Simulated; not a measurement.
How long does CCSD(T) take for InCl3?

InCl3 has 4 atoms, and is taken here with a charge of +1 and with spin multiplicity 2. A run at the CCSD(T)/def2-SVP level (80 basis functions) finished in 30 s, on 1 thread of an Intel Xeon Platinum 8488C (Sapphire Rapids). Every run below took under five minutes.

Neighbour distances: In–Cl 2.37 Å. Single points, run with an electronic-structure code. Settings: def2-SVP (80 functions); unrestricted; core potential. Each one ran with 1 thread of an Intel Xeon Platinum 8488C (Sapphire Rapids).

Method   Energy (hartree)  Correlation energy (hartree)  Wall time  Notes
BLYP     −1570.00359       –                             15 s
PBE      −1569.48887       –                             18 s
r²SCAN   −1570.02958       –                             35 s
HF       −1567.03408       –                             13 s
B3LYP    −1570.14222       –                             27 s
PBE0-D4  −1569.58181       –                             28 s
ωB97M-V  −1569.90126       –                             2.5 min
B2PLYP   −1569.30699       –                             23 s       19 frozen orbitals
MP2      −1567.47838       −0.44430                      15 s       19 frozen orbitals
RPA@PBE  −1567.78622       −0.84593                      24 s       19 frozen orbitals
CCSD(T)  −1567.53662       −0.50253                      30 s       19 frozen orbitals

No ratio to PBE is drawn for the higher levels, because of different settings or searches for a lower state. MP2 gives 88 % of the correlation energy of CCSD(T).

The CCSD(T) run was launched with:
    dft run molecule.yaml --threads 1 --pin off --max-ram 3480MiB --events-out events.jsonl --progress --plain --runs-dir runs

Each time is the wall time of a single run on a host shared with other jobs, which makes it rough. The times of the program are those of a development build of December 2026. Unless noted, its times include a search for a lower state from other starts. The results hold for the settings shown, and need not be converged.
